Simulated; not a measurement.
# C8H14O2: results and run times by method

C8H14O2 has 24 atoms, and is taken here with a charge of +1 and with spin multiplicity 2. A run at the B2GP-PLYP/ANO-RCC-VTZP level (496 basis functions) finished in 12 s, on one NVIDIA H100 GPU and 4 threads of an AMD EPYC 7R13 (Zen 3). Every run below took under five minutes.

Neighbour distances: C–O 1.20 to 1.44 Å, C–C 1.50 to 1.53 Å, C–H 1.09 to 1.10 Å. Single points, computed with an electronic-structure code. Settings: unrestricted.
- r²SCAN (x2c-TZVPPall, 506 functions; density fitting; also forces): 12 s on one NVIDIA H100 GPU and 4 threads of an AMD EPYC 7R13 (Zen 3); energy −463.55492 hartree
- ωB97M-V (cc-pVDZ, 210 functions): 77 s on 4 threads of an AMD EPYC 7R13 (Zen 3); energy −463.20559 hartree
- B2GP-PLYP (ANO-RCC-VTZP, 496 functions; 10 frozen orbitals; density fitting): 12 s on one NVIDIA H100 GPU and 4 threads of an AMD EPYC 7R13 (Zen 3); energy −463.32668 hartree

No ratio to r²SCAN/x2c-TZVPPall is drawn for ωB97M-V/cc-pVDZ or B2GP-PLYP/ANO-RCC-VTZP, since the runs differ in hardware or settings.

The B2GP-PLYP/ANO-RCC-VTZP run was launched with `dft run in.yaml --threads 4 --pin off --events-out ev --progress --plain --max-ram 63488MiB --backend cuda --devices 0, --max-vram 37GiB`.

Times are wall-clock times, each measured once on a host shared with other jobs, which makes it rough. Other jobs may have used the GPU too. The times of the program are those of a development build of December 2026. Unless noted, its times include a search for a lower state from other starts. The results hold for the settings shown, and need not be converged.
